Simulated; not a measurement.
The cost of calculations on BeSe

BeSe has 2 atoms, and is taken here with a charge of +1 and with spin multiplicity 2. A run at the full CI/cc-pVDZ level (41 basis functions) took 5.4 min, on 1 thread of an Intel Xeon at 2.5 GHz.

Neighbour distances: Be–Se 1.87 Å. Single points, run with an electronic-structure code.

Method          Basis                   Energy (hartree)  Correlation energy (hartree)  Wall time  Hardware                         Notes
PBE             cc-pVDZ (41 functions)  −2415.51283       –                             7.0 s      1 thread, Intel Xeon at 2.5 GHz  unrestricted
r²SCAN          cc-pVDZ (41 functions)  −2415.88448       –                             8.0 s      1 thread, Intel Xeon at 2.5 GHz  unrestricted; also forces
HF              cc-pVDZ (41 functions)  −2414.13548       –                             2.9 s      1 thread, Intel Xeon at 2.5 GHz  unrestricted
B3LYP           cc-pVDZ (41 functions)  −2415.94710       –                             4.6 s      1 thread, Intel Xeon at 2.5 GHz  unrestricted
HSE06           cc-pVDZ (41 functions)  −2415.59801       –                             5.5 s      1 thread, Intel Xeon at 2.5 GHz  unrestricted
ωB97M-V         cc-pVDZ (41 functions)  −2415.77121       –                             16 s       1 thread, Intel Xeon at 2.5 GHz  unrestricted; also forces
B2PLYP          cc-pVDZ (41 functions)  −2415.46624       –                             6.0 s      1 thread, Intel Xeon at 2.5 GHz  15 frozen orbitals; unrestricted
MP2             6-31G (38 functions)    −2413.84808       −0.05149                      1.4 s      1 thread, Arm Neoverse V1        15 frozen orbitals; unrestricted
RPA@PBE         cc-pVDZ (41 functions)  −2414.32527       −0.20587                      10 s       1 thread, Intel Xeon at 2.5 GHz  15 frozen orbitals; unrestricted
SC-NEVPT2(3,8)  6-31G (38 functions)    −2413.85173       –                             6.0 s      1 thread, Arm Neoverse V1        frozen core; restricted open-shell
CCSD(T)         6-31G (38 functions)    −2413.86167       −0.06508                      4.2 s      1 thread, Arm Neoverse V1        15 frozen orbitals; unrestricted; also forces
CCSDT           cc-pVDZ (41 functions)  −2414.26502       −0.12959                      50 s       1 thread, Intel Xeon at 2.5 GHz  15 frozen orbitals; unrestricted; density fitting; also forces
CCSDT(Q)        cc-pVDZ (41 functions)  −2414.26535       −0.12986                      30 s       1 thread, Intel Xeon at 2.5 GHz  15 frozen orbitals; unrestricted
full CI         cc-pVDZ (41 functions)  −2414.26522       –                             5.4 min    1 thread, Intel Xeon at 2.5 GHz  15 frozen orbitals; restricted open-shell

No ratio to PBE/cc-pVDZ is drawn for the higher levels, because of different hardware or settings or searches for a lower state. MP2/6-31G gives 79 % of the correlation energy of CCSD(T)/6-31G. A busy host probably lengthened the runs of PBE/cc-pVDZ and HF/cc-pVDZ.

The full CI/cc-pVDZ run was launched with:
    dft run in.yaml --threads 1 --pin off --events-out ev --progress --plain --max-ram 2393MiB

Each time is the wall time of a single run on a shared host, where other jobs can slow it. The program was a development build of December 2026, and later builds may differ in speed. Unless noted, its times include a search for a lower state from other starts. Results belong to these settings; their convergence is not shown here.
